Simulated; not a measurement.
# How long does HSE06 take for Ga12NHO17?

The system is a supercell of composition Ga12NHO17 with a charge of −1 per cell. A run at the HSE06 level (31 atoms, 1×1×1 shifted k mesh) needed 98 s, on 8 threads of an Arm Neoverse V1, building on an earlier run. Every run below took under five minutes.

Cell: 31 atoms, edges of 9.250, 5.877 and 6.416 Å, angles of 103.3°, 103.9° and 90°, 10.61 Å³ per atom. Single points with forces, computed with an electronic-structure code. Settings: a 1×1×1 shifted k mesh; spin-polarised; total moment held. Each run used 8 threads of an Arm Neoverse V1.

| Method | Basis | Gap (eV) | Largest force (eV/Å) | Net moment (μB) | Wall time | Notes |
| --- | --- | --- | --- | --- | --- | --- |
| LDA | PAW (an earlier set), 420 eV | 0.33 | 0.304 | 1.00 | 5.4 s |  |
| PBE | PAW (an earlier set), 550 eV | 0.48 | 0.027 | 1.00 | 8.5 s |  |
| r²SCAN | PAW (an earlier set), 500 eV | 0.92 | 0.395 | 1.00 | 12 s |  |
| HSE06 | PAW (an earlier set), 420 eV | 1.61 | 0.441 | 1.00 | 98 s | started from an earlier run; also populations, field gradients and analysis of states |

No ratio to PBE is drawn for r²SCAN or HSE06, since the runs differ in settings. From LDA to HSE06 the gap goes from 0.33 to 1.61 eV. At one k point in this cell, the results of HSE06 may be off.

The HSE06 run was launched with `dft run input.yaml --threads 8 --pin off --max-ram 18841MiB --backend cpu --events-out ev --progress --plain --runs-dir out`.

Each time is the wall time of a single run on a host shared with other jobs, which makes it rough. The times of the program are those of a development build of December 2026. With spin, its times can include a search for a lower state. Gaps lie between the cell's highest filled and lowest empty level on the k mesh. The 1×1×1 mesh is coarse, and a denser one would cost more. The results hold for the settings shown, and need not be converged.
